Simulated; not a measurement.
# C3H7Cl3OZr: results and run times by method

C3H7Cl3OZr has 15 atoms, and is taken here as neutral and with spin multiplicity 3, which need not be its ground state. A run at the PBE0-D4/def2-TZVP level (317 basis functions) finished in 51 s, on 4 threads of an Arm Neoverse V2. Every run below took under five minutes.

Neighbour distances include: Zr–Cl 2.36 Å, Zr–O 1.88 Å, C–O 1.43 Å, C–C 1.53 Å. Single points, computed with an electronic-structure code. Settings: def2-TZVP (317 functions); unrestricted; no search from other starts; core potential. Hardware for each run: 4 threads of an Arm Neoverse V2.
- PBE-D4 (started from an earlier run): 34 s; energy −1620.88679 hartree
- r²SCAN-D4 (started from an earlier run): 83 s; energy −1621.49275 hartree
- PBE0-D4: 51 s; energy −1620.97113 hartree

No ratio to PBE-D4 is drawn for r²SCAN-D4 or PBE0-D4, because of different settings or a start from an earlier run.

The PBE0-D4 run was launched with `dft run in.yaml --threads 4 --pin off --events-out ev --progress --plain --max-ram 4787MiB`.

Times are wall-clock times, each measured once on a shared host, where other jobs can slow it. The times of the program are those of a development build of December 2026. The results hold for the settings shown, and need not be converged.
